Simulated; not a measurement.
# Timings for C3H10GeSi2: HF and r²SCAN

C3H10GeSi2 (SMILES [SiH3]C#[C][GeH2][CH2][SiH3]) has 16 atoms, and is taken here as neutral and with spin multiplicity 1. A run at the r²SCAN-D4/def2-SVP level (160 basis functions) took 1.8 s, on 4 threads of an Intel Xeon Platinum 8488C (Sapphire Rapids). Every run below took under ten seconds.

Neighbour distances include: Ge–C 1.90 to 1.97 Å, Si–C 1.85 to 1.90 Å, C–C 1.21 Å, Ge–H 1.51 Å. Single points, run with an electronic-structure code. Hardware for each run: 4 threads of an Intel Xeon Platinum 8488C (Sapphire Rapids).

| Method | Basis | Energy (hartree) | Wall time | Notes |
| --- | --- | --- | --- | --- |
| r²SCAN-D4 | def2-SVP (160 functions) | −2775.59400 | 1.8 s | no search from other starts |
| HF | STO-3G (61 functions) | −2740.99503 | 0.30 s |  |

No cost ratio is given, since the runs differ in settings.

The r²SCAN-D4/def2-SVP run was launched with `dft run input.yaml --threads 4 --pin off --max-ram 7830MiB --events-out events.jsonl --progress --plain --runs-dir runs`.

Times are wall-clock times, each measured once on a shared host, where other jobs can slow it. The program was a development build of December 2026, and later builds may differ in speed. Unless noted, its times include a search for a lower state from other starts. Results belong to these settings; their convergence is not shown here.
